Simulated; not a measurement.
# SnSi2Cl: results and run times by method

SnSi2Cl (SMILES [Cl][Sn]1[Si][Si]1) has 4 atoms, and is taken here as neutral and with spin multiplicity 2. A run at the r²SCAN-D4/def2-SVP level (80 basis functions) finished in 21 s, on 1 thread of an AMD EPYC (Zen 3). Every run below took under five minutes.

Neighbour distances: Sn–Cl 2.52 Å, Sn–Si 2.75 Å, Si–Si 2.31 Å. Single points, computed with an electronic-structure code. Settings: unrestricted. Each run used 1 thread of an AMD EPYC (Zen 3).

| Method | Basis | Energy (hartree) | Wall time | Notes |
| --- | --- | --- | --- | --- |
| r²SCAN-D4 | def2-SVP (80 functions) | −1253.11240 | 21 s | no search from other starts; core potential |
| HF | STO-3G (54 functions) | −6988.99470 | 60 s |  |

No ratio is drawn from the two times, since the runs differ in settings. ⟨S²⟩ of the unrestricted determinant reaches 1.33, against 0.75 for a pure spin state.

The r²SCAN-D4/def2-SVP run was launched with `dft run input.yaml --threads 1 --pin off --max-ram 2610MiB --events-out events.jsonl --progress --plain --runs-dir runs`.

Times are wall-clock times, each measured once on a host shared with other jobs, which makes it rough. The program was a development build of December 2026, and later builds may differ in speed. Unless noted, its times include a search for a lower state from other starts. Results belong to these settings; their convergence is not shown here.
